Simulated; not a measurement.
# MgB47N48: results and run times by method

The system is a supercell of composition MgB47N48. A run at the HSE06 level (96 atoms, 1×1×1 shifted k mesh) needed 20 s, on one NVIDIA GB200 GPU and 8 threads of an Arm Neoverse V2.

Cell: 96 atoms, edges of 7.623, 8.802 and 8.407 Å, angles of 90°, 5.88 Å³ per atom. Single point with forces, populations and analysis of states, computed with an electronic-structure code. Settings: plane waves to 420 eV with PAW; a 1×1×1 shifted k mesh; spin-polarised; symmetry off. HSE06 took 20 s on one NVIDIA GB200 GPU and 8 threads of an Arm Neoverse V2. Result: gap 0.92 eV, largest force 0.465 eV/Å, net moment 1.00 μB.

At one k point in this cell, the results of HSE06 may be off.

Starting cell: 96 atoms, edges of 7.623, 8.802 and 8.407 Å, angles of 90°, 5.88 Å³ per atom. Its atoms' positions may differ from those above. Relaxation of the atoms, computed with an electronic-structure code. Further output: populations. Settings: plane waves to 420 eV with PAW; a 1×1×1 shifted k mesh; spin-polarised; symmetry off. PBEsol took 5.2 s on one NVIDIA GB200 GPU and 8 threads of an Arm Neoverse V2. Result: gap 0.23 eV, net moment 1.00 μB.

The HSE06 run was launched with `dft run in.yaml --threads 8 --pin off --max-ram 118750MiB --runs-dir r --events-out ev --progress --plain --backend cuda --devices 0, --max-vram 170GiB`.

Each time is the wall time of a single run on a shared host, where other jobs can slow it. Other jobs may have used the GPU too. The program was a development build of December 2026, and later builds may differ in speed. With spin, its times can include a search for a lower state. Gaps lie between the cell's highest filled and lowest empty level on the k mesh. The 1×1×1 mesh is coarse, and a denser one would cost more. Results belong to these settings; their convergence is not shown here.
